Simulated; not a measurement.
# What PBE and CCSD(T) cost for CH4Cl2FNOW

CH4Cl2FNOW has 11 atoms, and is taken here with a charge of +1 and with spin multiplicity 2. A run at the CCSD(T)/def2-TZVPP level (320 basis functions) finished in 4.9 min, on one NVIDIA H100 GPU and 2 threads of an AMD EPYC 7R13 (Zen 3).

Neighbour distances include: W–Cl 2.29 to 2.37 Å, W–F 1.86 Å, W–O 1.86 Å, W–N 1.74 Å. Single points, run with an electronic-structure code. Settings: unrestricted; core potential. Each run used one NVIDIA H100 GPU and 2 threads of an AMD EPYC 7R13 (Zen 3).

| Method | Basis | Energy (hartree) | Correlation energy (hartree) | Wall time | Notes |
| --- | --- | --- | --- | --- | --- |
| PBE-D4 | def2-TZVPP (320 functions) | −1257.25309 | – | 16 s |  |
| r²SCAN-D4 | def2-TZVPP (320 functions) | −1257.70344 | – | 34 s |  |
| B3LYP-D4 | def2-TZVPP (320 functions) | −1257.90259 | – | 35 s |  |
| PBE0-D4 | def2-TZVPP (320 functions) | −1257.23642 | – | 22 s |  |
| ωB97M-V | def2-TZVPP (320 functions) | −1257.58710 | – | 54 s |  |
| B2PLYP | def2-TZVPP (320 functions) | −1257.28297 | – | 90 s | 14 frozen orbitals |
| MP2 | def2-QZVPP (569 functions) | −1256.18734 | −1.82708 | 78 s | 14 frozen orbitals |
| CCSD(T) | def2-TZVPP (320 functions) | −1256.12274 | −1.80183 | 4.9 min | 14 frozen orbitals |

No ratio to PBE-D4/def2-TZVPP is drawn for the higher levels, because of different settings or searches for a lower state. ⟨S²⟩ of the unrestricted determinant reaches 1.59, against 0.75 for a pure spin state. The T1 diagnostic reaches 0.050, so coupled cluster is less dependable here than usual.

The CCSD(T)/def2-TZVPP run was launched with `dft run in.yaml --threads 2 --pin off --events-out ev --progress --plain --max-ram 32768MiB --backend cuda --devices 0, --max-vram 18GiB`.

Times are wall-clock times, each measured once on a host shared with other jobs, which makes it rough. Other jobs may have used the GPU too. The program was a development build of December 2026, and later builds may differ in speed. Unless noted, its times include a search for a lower state from other starts. Results belong to these settings; their convergence is not shown here.
